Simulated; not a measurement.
# How long does r²SCAN take for C5H4O2S?

C5H4O2S (SMILES O=Cc1ccc(O)s1) has 12 atoms, and is taken here as neutral and with spin multiplicity 1. A run at the r²SCAN-D4/def2-SVP level (136 basis functions) needed 0.60 s, on 4 threads of an AMD EPYC 9R45 (Zen 5). Every run below took under ten seconds.

Neighbour distances include: C–S 1.73 to 1.75 Å, C–O 1.21 to 1.34 Å, C–C 1.37 to 1.44 Å, O–H 0.97 Å. Single points, computed with an electronic-structure code. Hardware for each run: 4 threads of an AMD EPYC 9R45 (Zen 5).
- r²SCAN-D4 (def2-SVP, 136 functions; no search from other starts): 0.60 s; energy −740.96994 hartree
- HF (STO-3G, 48 functions): 0.10 s; energy −730.15064 hartree

No ratio is drawn from the two times, since the runs differ in settings.

The r²SCAN-D4/def2-SVP run was launched with `dft run input.yaml --threads 4 --pin off --max-ram 7830MiB --events-out events.jsonl --progress --plain --runs-dir runs`.

Times are wall-clock times, each measured once on a host shared with other jobs, which makes it rough. The times of the program are those of a development build of December 2026. Unless noted, its times include a search for a lower state from other starts. Results belong to these settings; their convergence is not shown here.
